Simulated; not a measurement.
# Au2Ge at 3 levels of theory: results, times and hardware

Au2Ge has 3 atoms, and is taken here as neutral and with spin multiplicity 3, which need not be its ground state. A run at the PBE0-D4/def2-TZVPD level (140 basis functions) took 3.9 s, on 4 threads of an AMD EPYC 7B13 (Zen 3). Every run below took under ten seconds.

Neighbour distances: Au–Au 3.17 Å, Au–Ge 2.40 Å. Single points, computed with an electronic-structure code. Settings: def2-TZVPD (140 functions); unrestricted; no search from other starts; core potential. Each run used 4 threads of an AMD EPYC 7B13 (Zen 3).

| Method | Energy (hartree) | Wall time | Notes |
| --- | --- | --- | --- |
| PBE-D4 | −2348.26785 | 2.2 s | started from an earlier run |
| r²SCAN-D4 | −2348.59413 | 4.9 s | started from an earlier run |
| PBE0-D4 | −2348.21209 | 3.9 s |  |

No ratio to PBE-D4 is drawn for r²SCAN-D4 or PBE0-D4, because of different settings or a start from an earlier run.

The PBE0-D4 run was launched with `dft run in.yaml --threads 4 --pin off --events-out ev --progress --plain --max-ram 3916MiB`.

Each time is the wall time of a single run on a shared host, where other jobs can slow it. The program was a development build of December 2026, and later builds may differ in speed. Results belong to these settings; their convergence is not shown here.
